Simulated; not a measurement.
# The cost of calculations on Si2HOClF

Si2HOClF (SMILES O=[SiH][Si](F)Cl) has 6 atoms, and is taken here as neutral and with spin multiplicity 2. A run at the r²SCAN-D4/def2-SVP level (87 basis functions) finished in 1.4 s, on 2 threads of an Intel Xeon 6975P-C (Granite Rapids). Every run below took under ten seconds.

Neighbour distances include: Si–Cl 2.04 Å, Si–Si 2.28 Å, Si–F 1.64 Å, Si–O 1.51 Å. Single points, computed with an electronic-structure code. Settings: unrestricted. Hardware for each run: 2 threads of an Intel Xeon 6975P-C (Granite Rapids).

| Method | Basis | Energy (hartree) | Wall time | Notes |
| --- | --- | --- | --- | --- |
| r²SCAN-D4 | def2-SVP (87 functions) | −1214.27485 | 1.4 s | no search from other starts |
| HF | STO-3G (38 functions) | −1198.23651 | 0.42 s |  |

No cost ratio is given, since the runs differ in settings. ⟨S²⟩ of the unrestricted determinant reaches 1.32, against 0.75 for a pure spin state.

The r²SCAN-D4/def2-SVP run was launched with `dft run input.yaml --threads 2 --pin off --max-ram 4350MiB --events-out events.jsonl --progress --plain --runs-dir runs`.

Times are wall-clock times, each measured once on a host shared with other jobs, which makes it rough. The times of the program are those of a development build of December 2026. Unless noted, its times include a search for a lower state from other starts. Results belong to these settings; their convergence is not shown here.
